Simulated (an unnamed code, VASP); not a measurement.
# How long does PBEsol0 take for Cr?

The system is a crystal of composition Cr. A run at the PBEsol0 level (2 atoms, 7×7×4 k mesh) took 87 s in the unnamed code, on one NVIDIA H100 GPU and 2 threads of an AMD EPYC 7R13 (Zen 3).

Cell: 2 atoms, space group Cmcm, edges of 2.721, 2.721 and 4.064 Å, angles of 90°, 90° and 130.1°, 11.50 Å³ per atom. Single points with forces and stress, run with the unnamed code. Settings: spin-polarised.

| Method | Basis | k mesh | Gap (eV) | Pressure (GPa) | Largest force (eV/Å) | Net moment (μB) | Wall time | Hardware | Notes |
| --- | --- | --- | --- | --- | --- | --- | --- | --- | --- |
| PBE | PAW, 420 eV | 11×11×6 | none | 212.0 | 1.074 | 12.00 | 6.3 s | 2 threads, Arm Neoverse V1 | total moment held |
| PBEsol | PAW, 420 eV | 11×11×6 | none | 205.8 | 1.067 | 12.00 | 6.1 s | 2 threads, Arm Neoverse V1 | total moment held |
| r²SCAN | PAW, 500 eV | 13×13×7 | none | 2.3 | 0.048 | 0.00 | 54 s | 2 threads, Intel Xeon at 2.5 GHz (Skylake/Cascade Lake) |  |
| PBEsol0 | PAW, 420 eV | 7×7×4 | none | −9.8 | 0.409 | 0.07 | 87 s | 1 × NVIDIA H100 + 2 threads, AMD EPYC 7R13 (Zen 3) | also fields on a grid |

No ratio to PBE is drawn for r²SCAN or PBEsol0, since the runs differ in hardware and settings.

Starting cell: 2 atoms, space group Cmcm, edges of 2.721, 2.721 and 4.064 Å, angles of 90°, 90° and 130.1°, 11.50 Å³ per atom. Relaxations of cell and atoms, run with VASP 6.6.1. Settings: plane waves to 600 eV with PAW (Cr_pv); a 20×20×10 k mesh; no spin polarisation.

| Method | Relaxed volume (Å³/atom) | Gap (eV) |
| --- | --- | --- |
| PBE | 11.81 | none |
| r²SCAN | 11.62 | none |

The cell relaxes to 11.62 Å³ per atom with r²SCAN, against 11.81 with PBE.

Each step of the r²SCAN (VASP) run was launched with `mpirun -np 1 vasp_std > vasp.out`.

Times are wall-clock times, each measured once on a shared host, where other jobs can slow it. Other jobs may have used the GPU too. The times of the unnamed code are those of a development build of December 2026. With spin, its times can include a search for a lower state. Some runs may not have reached the lowest state. The results hold for the settings shown, and need not be converged.
